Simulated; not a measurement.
# How long does PBE0 take for C22H23BrS?

C22H23BrS (SMILES CC(C)(C)c1ccc([S+](c2ccccc2)c2ccccc2)cc1.[Br-]) has 47 atoms, and is taken here as neutral and with spin multiplicity 3, which need not be its ground state. A run at the PBE0-D4/def2-TZVP level (905 basis functions) finished in 48 s, on one NVIDIA H100 GPU and 2 threads of an AMD EPYC 7R13 (Zen 3). Every run below took under a minute.

Neighbour distances: C–S 1.80 to 1.87 Å, C–C 1.40 to 1.55 Å, C–H 1.10 to 1.11 Å. No bond of normal length joins C22H23S and Br, which come within 2.49 Å. Single points, computed with an electronic-structure code. Settings: def2-TZVP (905 functions); unrestricted; no search from other starts; density fitting. Each one ran with one NVIDIA H100 GPU and 2 threads of an AMD EPYC 7R13 (Zen 3).
- PBE-D4 (started from an earlier run): 22 s; energy −3823.08825 hartree
- PBE0-D4: 48 s; energy −3823.27622 hartree

No ratio is drawn from the two times, since the runs differ in settings.

The PBE0-D4 run was launched with `dft run in.yaml --threads 2 --pin off --events-out ev --progress --plain --max-ram 22528MiB --backend cuda --devices 0, --max-vram 18GiB`.

Each time is the wall time of a single run on a host shared with other jobs, which makes it rough. Other jobs may have used the GPU too. The program was a development build of December 2026, and later builds may differ in speed. The results hold for the settings shown, and need not be converged.
